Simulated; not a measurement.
# C2H6AlFSi at 3 levels of theory: results, times and hardware

C2H6AlFSi (SMILES [F][Al]1[CH2][SiH2][CH2]1) has 11 atoms, and is taken here as neutral and with spin multiplicity 1. A geometry optimisation at the PBE0-D4/6-31G* level (95 basis functions) finished in 21 s, on 2 threads of an Arm Neoverse V1. Every run below took under a minute.

Neighbour distances at the start include: Al–F 1.76 Å, Si–C 1.91 to 1.94 Å, Al–C 1.98 to 2.02 Å, Si–H 1.41 to 1.47 Å. Geometry optimisations, run with an electronic-structure code.
- PBE-D4 (def2-SVP, 108 functions): 8.5 s on 4 threads of an Arm Neoverse V2; energy −710.87054 hartree, dipole 0.86 D
- r²SCAN (STO-3G, 39 functions; no search from other starts): 9.1 s on 1 thread of an AMD EPYC 9R14 (Zen 4); energy −702.87072 hartree, dipole 0.92 D
- PBE0-D4 (6-31G*, 95 functions): 21 s on 2 threads of an Arm Neoverse V1; energy −711.20869 hartree, dipole 0.81 D

No ratio to PBE-D4/def2-SVP is drawn for r²SCAN/STO-3G or PBE0-D4/6-31G*, since the runs differ in hardware and settings.

The PBE0-D4/6-31G* run was launched with `dft run input.yaml --threads 2 --pin off --max-ram 3072MiB --backend cpu --events-out ev --progress --plain --runs-dir out`.

Times are wall-clock times, each measured once on a shared host, where other jobs can slow it. The times of the program are those of a development build of December 2026. Unless noted, its times include a search for a lower state from other starts. The results hold for the settings shown, and need not be converged.
